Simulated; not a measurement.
# CH6AlClN2 at 12 levels of theory: results, times and hardware

CH6AlClN2 has 11 atoms, and is taken here as neutral and with spin multiplicity 1. A run at the CCSD(T)/def2-TZVPP level (261 basis functions) needed 55 s, on 8 threads of an Intel Xeon Platinum 8259CL (Cascade Lake). Every run below took under a minute.

Neighbour distances include: Al–Cl 2.09 Å, Al–N 1.70 to 1.92 Å, C–N 1.46 Å, Al–H 1.89 Å. The geometry comes from a search for a transition state. Single points, computed with an electronic-structure code. Hardware for each run: 8 threads of an Intel Xeon Platinum 8259CL (Cascade Lake).

| Method | Basis | Energy (hartree) | Correlation energy (hartree) | HOMO–LUMO gap (eV) | Wall time | Notes |
| --- | --- | --- | --- | --- | --- | --- |
| BLYP-D4 | def2-TZVPP (261 functions) | −853.95462 | – | – | 1.5 s |  |
| PBE-D4 | def2-TZVPP (261 functions) | −853.49079 | – | – | 1.6 s |  |
| B97M-V | def2-TZVPP (261 functions) | −853.79460 | – | – | 5.0 s |  |
| r²SCAN-D4 | def2-TZVPP (261 functions) | −853.85612 | – | – | 2.7 s |  |
| HF | STO-3G (39 functions) | −841.98551 | – | – | 0.15 s |  |
| B3LYP-D4 | def2-TZVPP (261 functions) | −854.04928 | – | – | 1.8 s |  |
| PBE0-D4 | def2-TZVPP (261 functions) | −853.55726 | – | 5.73 | 2.3 s |  |
| ωB97M-V | def2-TZVPP (261 functions) | −853.88687 | – | – | 4.4 s |  |
| B2PLYP | def2-TZVPP (261 functions) | −853.62444 | – | – | 3.9 s | 13 frozen orbitals |
| MP2 | def2-QZVPP (491 functions) | −852.78666 | −0.96017 | – | 13 s | 13 frozen orbitals |
| RPA@PBE | def2-TZVPP (261 functions) | −853.18477 | −1.44393 | – | 5.5 s | 13 frozen orbitals |
| CCSD(T) | def2-TZVPP (261 functions) | −852.76905 | −0.96988 | – | 55 s | 13 frozen orbitals |

At the same numerical settings on the same kind of machine, B2PLYP/def2-TZVPP took about 2.4 times as long as PBE-D4/def2-TZVPP, RPA@PBE/def2-TZVPP about 3.4 times and CCSD(T)/def2-TZVPP about 34 times. No ratio to PBE-D4/def2-TZVPP is drawn for MP2/def2-QZVPP, since the runs differ in settings.

The CCSD(T)/def2-TZVPP run was launched with `dft run in.yaml --threads 8 --pin off --events-out ev --progress --plain --max-ram 19148MiB`.

Times are wall-clock times, each measured once on a shared host, where other jobs can slow it. The times of the program are those of a development build of December 2026. Unless noted, its times include a search for a lower state from other starts. The results hold for the settings shown, and need not be converged.
